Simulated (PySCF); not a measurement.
# How long does PBE0 take for C8H6O2?

C8H6O2 (SMILES c1coc(-c2ccoc2)c1) has 16 atoms, and is taken here as neutral and with spin multiplicity 1. An NMR calculation at the PBE0/pcSseg-1 level (200 basis functions) took 32 s in PySCF, on 1 thread of an Arm Neoverse V1.

Neighbour distances: C–O 1.34 to 1.35 Å, C–C 1.36 to 1.44 Å, C–H 1.07 Å. NMR calculations, computed with PySCF 2.14.0 (with in-house routines). Settings: pcSseg-1 (200 functions); density fitting; continuum solvent, dimethylsulfoxide. Hardware for each run: 1 thread of an Arm Neoverse V1.
- BLYP: 23 s; mean C shielding 46.6 ppm, mean H shielding 24.47 ppm, HOMO–LUMO gap 3.59 eV
- PBE0: 32 s; mean C shielding 53.9 ppm, mean H shielding 24.13 ppm, HOMO–LUMO gap 5.40 eV

With matching settings and hardware, PBE0 took about 1.4 times as long as BLYP.

Times are wall-clock times, each measured once on a shared host, where other jobs can slow it. Results belong to these settings; their convergence is not shown here.
